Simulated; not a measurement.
# How long does CCSD(T) take for C4H8OS2?

C4H8OS2 (SMILES CCSSCC=O) has 15 atoms, and is taken here as neutral and with spin multiplicity 1. A run at the CCSD(T)/def2-SVP level (146 basis functions) finished in 26 s, on 4 threads of an Intel Xeon Platinum 8175M (Skylake). Every run below took under a minute.

Neighbour distances include: S–S 2.06 Å, C–S 1.83 Å, C–O 1.20 Å, C–C 1.50 to 1.51 Å. Single points, run with an electronic-structure code. Hardware for each run: 4 threads of an Intel Xeon Platinum 8175M (Skylake).
- MP2 (def2-TZVPP, 351 functions; 15 frozen orbitals): 17 s; energy −1027.41884 hartree, correlation energy −1.25938 hartree
- CCSD(T) (def2-SVP, 146 functions; 15 frozen orbitals): 26 s; energy −1026.71831 hartree, correlation energy −1.10717 hartree

No ratio is drawn from the two times, since the runs differ in settings.

Another geometry was used too. Neighbour distances include: S–S 2.02 Å, C–S 1.84 to 1.85 Å, C–O 1.20 Å, C–C 1.49 to 1.51 Å. Single point, computed with an electronic-structure code. Settings: def2-SVP (146 functions); no search from other starts. r²SCAN-D4 took 2.0 s on 4 threads of an Intel Xeon Platinum 8175M (Skylake). Result: energy −1028.23039 hartree.

The CCSD(T)/def2-SVP run was launched with `dft run input.yaml --threads 4 --pin off --max-ram 7830MiB --events-out events.jsonl --progress --plain --runs-dir runs`.

Each time is the wall time of a single run on a shared host, where other jobs can slow it. The times of the program are those of a development build of December 2026. Unless noted, its times include a search for a lower state from other starts. The results hold for the settings shown, and need not be converged.
